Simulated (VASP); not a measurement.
# What LDA and r²SCAN cost for K3ScF6

The system is a crystal of composition K3ScF6. A relaxation of cell and atoms at the r²SCAN-D4 level (10 atoms, 3×3×3 k mesh) needed 17 min in VASP, with 1 MPI rank on an Intel Xeon.

Starting cell: 10 atoms, space group Fm-3m, edges of 6.331 Å, angles of 60°, 17.94 Å³ per atom. Relaxations of cell and atoms, run with VASP 6.6.1. Settings: no spin polarisation.

| Method | Basis | k mesh | Relaxed volume (Å³/atom) | Gap (eV) | Wall time | Hardware |
| --- | --- | --- | --- | --- | --- | --- |
| LDA | PAW (F, K_sv, Sc_sv), 600 eV | 4×4×4 | 16.70 | 6.32 | 6.1 min | 1 MPI rank, Intel Xeon Platinum 8488C (Sapphire Rapids) |
| PBEsol | PAW (F, K_sv, Sc_sv), 600 eV | 4×4×4 | 17.89 | 6.28 | 4.1 min | 1 MPI rank, AMD EPYC (Zen 5) |
| r²SCAN-D4 | PAW (F, K_sv, Sc_sv), 660 eV | 3×3×3 | 17.80 | 7.20 | 17 min | 1 MPI rank, Intel Xeon |

No ratio to LDA is drawn for r²SCAN-D4, since the runs differ in hardware and settings. The time of r²SCAN-D4 includes a first relaxation with PBE, which took 4.9 min.

Each step of the r²SCAN-D4 run was launched with `mpirun -np 1 vasp_std > vasp.out`.

Each time is the wall time of a single run on a shared host, where other jobs can slow it. Gaps are read on the k mesh, which can miss the band edges. The results hold for the settings shown, and need not be converged.
